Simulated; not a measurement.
# Timings for MgBeS2: PBE, HSE06 and more

The system is a crystal of composition MgBeS2. A run at the HSE06 level (4 atoms, 6×6×2 k mesh) finished in 46 s, on 4 threads of an Arm Neoverse N1. Every run below took under a minute.

Cell: 4 atoms, space group P3m1, edges of 3.709, 3.709 and 6.197 Å, angles of 90°, 90° and 120°, 18.46 Å³ per atom. Single points with bands on a path, run with an electronic-structure code. Settings: no spin polarisation. Hardware for each run: 4 threads of an Arm Neoverse N1.

| Method | Basis | k mesh | Gap (eV) | Pressure (GPa) | Largest force (eV/Å) | Wall time | Notes |
| --- | --- | --- | --- | --- | --- | --- | --- |
| PBE | PAW, 420 eV | 6×6×4 | 3.70 | – | – | 5.7 s | also fields on a grid and Wannier functions |
| r²SCAN | PAW, 500 eV | 6×6×4 | 4.36 | – | – | 10 s | also Wannier functions |
| HSE06 | PAW, 420 eV | 6×6×2 | 4.78 | −0.4 | 0.061 | 46 s | also forces and stress |

No ratio to PBE is drawn for r²SCAN or HSE06, since the runs differ in settings.

The HSE06 run was launched with `dft run input.yaml --threads 4 --pin off --max-ram 3686MiB --backend cpu --events-out ev --progress --plain --runs-dir out`.

Times are wall-clock times, each measured once on a shared host, where other jobs can slow it. The program was a development build of December 2026, and later builds may differ in speed. Gaps are read on the k mesh, which can miss the band edges. Results belong to these settings; their convergence is not shown here.
